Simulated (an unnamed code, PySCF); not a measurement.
# Timings for C2H5Si2: PBE, CCSD(T) and more

C2H5Si2 has 9 atoms, and is taken here with a charge of +1 and with spin multiplicity 1. A run at the CCSD(T)/def2-TZVPP level (216 basis functions) took 41 s in the unnamed code, on 2 threads of an Intel Xeon 6975P-C (Granite Rapids).

Neighbour distances: Si–C 1.73 to 1.87 Å, C–C 1.22 Å, Si–H 1.47 to 1.48 Å. Single points, computed with the unnamed code. Settings: def2-TZVPP (216 functions). Each run used 2 threads of an Intel Xeon 6975P-C (Granite Rapids).

| Method | Energy (hartree) | Correlation energy (hartree) | HOMO–LUMO gap (eV) | Wall time | Notes |
| --- | --- | --- | --- | --- | --- |
| PBE-D4 | −657.46858 | – | – | 2.7 s |  |
| r²SCAN-D4 | −657.76945 | – | – | 3.7 s |  |
| B3LYP-D4 | −657.93430 | – | – | 3.3 s |  |
| PBE0-D4 | −657.52847 | – | 4.51 | 2.6 s |  |
| ωB97M-V | −657.79147 | – | – | 8.5 s |  |
| CCSD(T) | −656.80534 | −0.58024 | – | 41 s | 12 frozen orbitals |

On like hardware and at like settings, r²SCAN-D4 took about 1.4 times as long as PBE-D4, ωB97M-V about 3.2 times and CCSD(T) about 15 times.

Another geometry was used too. Neighbour distances: Si–C 1.80 to 1.82 Å, C–C 1.22 Å, Si–H 1.48 Å. Single point, computed with PySCF 2.14.0. Settings: 6-311G** (118 functions), MP2 (12 frozen orbitals). Result: energy −656.61058 hartree, correlation energy −0.44378 hartree.

The CCSD(T)/def2-TZVPP run was launched with `dft run in.yaml --threads 2 --pin off --events-out ev --progress --plain --max-ram 4352MiB`.

Each time is the wall time of a single run on a host shared with other jobs, which makes it rough. The times of the unnamed code are those of a development build of December 2026. Unless noted, its times include a search for a lower state from other starts. The results hold for the settings shown, and need not be converged.
